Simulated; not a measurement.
# Timings for HfH2S2Cl2: BLYP and r²SCAN

HfH2S2Cl2 has 7 atoms, and is taken here with a charge of −1 and with spin multiplicity 2. A run at the r²SCAN-D3(BJ)-ATM/x2c-TZVPPall level (293 basis functions) finished in 1.7 min, on 4 threads of an Arm Neoverse V2. Every run below took under five minutes.

Neighbour distances: Hf–Cl 2.33 Å, Hf–S 2.41 to 2.42 Å, S–H 1.35 Å. Single point with forces, computed with an electronic-structure code. Settings: x2c-TZVPPall (293 functions); unrestricted. r²SCAN-D3(BJ)-ATM took 1.7 min on 4 threads of an Arm Neoverse V2. Result: energy −16803.70223 hartree.

Another geometry was used too. Neighbour distances: Hf–Cl 2.91 Å, Hf–S 3.01 to 3.02 Å, S–H 1.69 Å. The geometry need not be a minimum. Single point with forces, computed with an electronic-structure code. Settings: def2-TZVPP (252 functions); unrestricted; core potential. BLYP-D4 took 62 s on 4 threads of an Arm Neoverse V2. Result: energy −1766.18577 hartree.

The r²SCAN-D3(BJ)-ATM/x2c-TZVPPall run was launched with `dft run in.yaml --threads 4 --pin off --events-out ev --progress --plain --max-ram 10444MiB`.

Times are wall-clock times, each measured once on a host shared with other jobs, which makes it rough. The times of the program are those of a development build of December 2026. Unless noted, its times include a search for a lower state from other starts. Results belong to these settings; their convergence is not shown here.
